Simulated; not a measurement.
# How long does CCSDT(Q) take for MoCl?

MoCl has 2 atoms, and is taken here with a charge of +1 and with spin multiplicity 1. A run at the CCSDT(Q)/def2-TZVPP level (98 basis functions) took 37 s, on one NVIDIA H100 GPU and 2 threads of an AMD EPYC 7R13 (Zen 3).

Neighbour distances: Mo–Cl 2.17 Å. Single points, computed with an electronic-structure code. Settings: core potential.

| Method | Basis | Energy (hartree) | Correlation energy (hartree) | Wall time | Hardware | Notes |
| --- | --- | --- | --- | --- | --- | --- |
| PBE | def2-TZVPP (98 functions) | −527.88364 | – | 64 s | 1 thread, AMD EPYC 7R13 (Zen 3) | unrestricted |
| r²SCAN | def2-TZVPP (98 functions) | −528.05371 | – | 3.4 min | 1 thread, AMD EPYC 7R13 (Zen 3) | unrestricted; also forces |
| HF | def2-TZVPP (98 functions) | −526.78438 | – | 23 s | 1 thread, AMD EPYC 7R13 (Zen 3) | unrestricted |
| B3LYP | def2-TZVPP (98 functions) | −528.08879 | – | 1.9 min | 1 thread, AMD EPYC 7R13 (Zen 3) | unrestricted |
| PBE0 | def2-TZVPP (98 functions) | −527.88905 | – | 1.8 min | 1 thread, AMD EPYC 7R13 (Zen 3) | unrestricted; also forces |
| r²SCAN0 | def2-TZVPP (98 functions) | −528.00907 | – | 2.6 min | 1 thread, AMD EPYC 7R13 (Zen 3) | unrestricted |
| B2PLYP | def2-TZVPP (98 functions) | −527.74716 | – | 46 s | 1 thread, AMD EPYC 7R13 (Zen 3) | 9 frozen orbitals; unrestricted |
| RPA@PBE | def2-TZVPP (98 functions) | −527.25818 | −0.53230 | 58 s | 1 thread, AMD EPYC 7R13 (Zen 3) | 9 frozen orbitals; unrestricted |
| CCSD(T) | def2-TZVPP (98 functions) | −527.06530 | −0.34324 | 1.9 min | 1 thread, AMD EPYC 7R13 (Zen 3) | 9 frozen orbitals; also forces |
| CCSD(T) | def2-QZVPP (151 functions) | −527.10649 | −0.36922 | 30 s | 1 × NVIDIA H100 + 2 threads, AMD EPYC 7R13 (Zen 3) | 9 frozen orbitals |
| CCSDT(Q) | def2-TZVPP (98 functions) | −527.07266 | −0.35059 | 37 s | 1 × NVIDIA H100 + 2 threads, AMD EPYC 7R13 (Zen 3) | 9 frozen orbitals |

No ratio to PBE/def2-TZVPP is drawn for the higher levels, because of different hardware or settings or searches for a lower state. ⟨S²⟩ of the unrestricted determinant reaches 2.01, against 0.00 for a pure spin state. CCSDT(Q)/def2-TZVPP lies 7.36 millihartree below CCSD(T)/def2-TZVPP. The T1 diagnostic reaches 0.067, so coupled cluster is less dependable here than usual.

The CCSDT(Q)/def2-TZVPP run was launched with `dft run in.yaml --threads 2 --pin off --events-out ev --progress --plain --max-ram 24576MiB --backend cuda --devices 0, --max-vram 18GiB`.

Times are wall-clock times, each measured once on a shared host, where other jobs can slow it. Other jobs may have used the GPU too. The program was a development build of December 2026, and later builds may differ in speed. Unless noted, its times include a search for a lower state from other starts. Results belong to these settings; their convergence is not shown here.
